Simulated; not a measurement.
Timings for CHNaSn: r²SCAN, CCSD(T) and more

CHNaSn (SMILES [CH]1=[Sn+][Na-]1) has 4 atoms, and is taken here as neutral and with spin multiplicity 3, which need not be its ground state. A run at the CCSD(T)/def2-TZVPP level (127 basis functions) finished in 2.0 min, on 2 threads of an Arm Neoverse V1. Every run below took under five minutes.

Neighbour distances: Na–Sn 3.06 Å, Sn–C 2.10 Å, Na–C 2.36 Å, C–H 1.10 Å. Single points, computed with an electronic-structure code. Settings: unrestricted; core potential. Each run used 2 threads of an Arm Neoverse V1.

Method   Basis                       Energy (hartree)  Correlation energy (hartree)  Dipole (D)  Wall time  Notes
PBE0     def2-TZVPD (137 functions)  −415.05768        –                             5.53        14 s       also forces
CCSD(T)  def2-TZVPP (127 functions)  −414.21768        −0.63746                      –           2.0 min    6 frozen orbitals

No cost ratio is given, since the runs differ in settings. ⟨S²⟩ of the unrestricted determinant reaches 2.62, against 2.00 for a pure spin state. The T1 diagnostic reaches 0.075, so coupled cluster is less dependable here than usual.

Another geometry was used too. Neighbour distances: Na–Sn 3.00 Å, Sn–C 2.05 Å, Na–C 2.82 Å, C–H 1.09 Å. Single point, computed with an electronic-structure code. Settings: def2-SVP (60 functions); unrestricted; no search from other starts; core potential. r²SCAN-D4 took 3.3 s on 2 threads of an Arm Neoverse V1. Result: energy −415.11198 hartree.

The CCSD(T)/def2-TZVPP run was launched with:
    dft run input.yaml --threads 2 --pin off --max-ram 4350MiB --events-out events.jsonl --progress --plain --runs-dir runs

Each time is the wall time of a single run on a host shared with other jobs, which makes it rough. The program was a development build of December 2026, and later builds may differ in speed. Unless noted, its times include a search for a lower state from other starts. The results hold for the settings shown, and need not be converged.
